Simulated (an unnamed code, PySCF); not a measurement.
# What PBE and CCSD(T) cost for BPH4O2

BPH4O2 has 8 atoms, and is taken here as neutral and with spin multiplicity 1. A run at the CCSD(T)/def2-TZVPP level (191 basis functions) needed 12 s in the unnamed code, on 8 threads of a virtual AMD Turin.

Neighbour distances: B–P 1.94 Å, B–O 1.36 to 1.37 Å, P–H 1.42 Å, O–H 0.96 Å. The geometry need not be a minimum. Single points, computed with the unnamed code. Each run used 8 threads of a virtual AMD Turin.

| Method | Basis | Energy (hartree) | Correlation energy (hartree) | HOMO–LUMO gap (eV) | Wall time | Notes |
| --- | --- | --- | --- | --- | --- | --- |
| BLYP-D4 | def2-TZVPP (191 functions) | −519.22334 | – | – | 0.95 s |  |
| PBE-D4 | def2-TZVPP (191 functions) | −518.89658 | – | – | 0.91 s |  |
| B97M-V | def2-TZVPP (191 functions) | −519.13213 | – | – | 2.0 s |  |
| r²SCAN-D4 | def2-TZVPP (191 functions) | −519.13803 | – | – | 1.2 s |  |
| B3LYP-D4 | def2-TZVPP (191 functions) | −519.28886 | – | – | 1.3 s |  |
| PBE0-D4 | def2-TZVPP (191 functions) | −518.93174 | – | 7.65 | 1.3 s |  |
| ωB97M-V | def2-TZVPP (191 functions) | −519.17246 | – | – | 2.3 s |  |
| B2PLYP | def2-TZVPP (191 functions) | −519.00754 | – | – | 2.0 s | 8 frozen orbitals |
| MP2 | def2-QZVPP (361 functions) | −518.48914 | −0.79109 | – | 5.0 s | 8 frozen orbitals |
| RPA@PBE | def2-TZVPP (191 functions) | −518.81206 | −1.18082 | – | 2.1 s | 8 frozen orbitals |
| CCSD(T) | def2-TZVPP (191 functions) | −518.47182 | −0.79203 | – | 12 s | 8 frozen orbitals |

With matching settings and hardware, B2PLYP/def2-TZVPP took about as long as B97M-V/def2-TZVPP, RPA@PBE/def2-TZVPP about 1.1 times as long and CCSD(T)/def2-TZVPP about 6.1 times as long. No ratio to B97M-V/def2-TZVPP is drawn for MP2/def2-QZVPP, since the runs differ in settings.

Another geometry was used too. Neighbour distances: B–P 1.93 Å, B–O 1.34 to 1.35 Å, P–H 1.38 Å, O–H 0.96 Å. TDDFT calculations with polarisability, computed with PySCF 2.14.0 (with in-house routines). Settings: density fitting.

| Method | Basis | Lowest singlet excitation (eV) | HOMO–LUMO gap (eV) | Hardware | Notes |
| --- | --- | --- | --- | --- | --- |
| BLYP | IGLO-II (125 functions) | 5.87 | 5.70 | 1 thread, Intel Xeon 6975P-C (Granite Rapids) | 6 singlets and 5 triplets; Tamm–Dancoff |
| PBE0 | def2-SVPD (122 functions) | 6.11 | 7.20 | 1 thread, Arm Neoverse V1 | 6 singlets and 2 triplets |

The CCSD(T)/def2-TZVPP run was launched with `dft run in.yaml --threads 8 --pin off --events-out ev --progress --plain --max-ram 19148MiB`.

Each time is the wall time of a single run on a host shared with other jobs, which makes it rough. The unnamed code was a development build of December 2026, and later builds may differ in speed. Unless noted, its times include a search for a lower state from other starts. The results hold for the settings shown, and need not be converged.
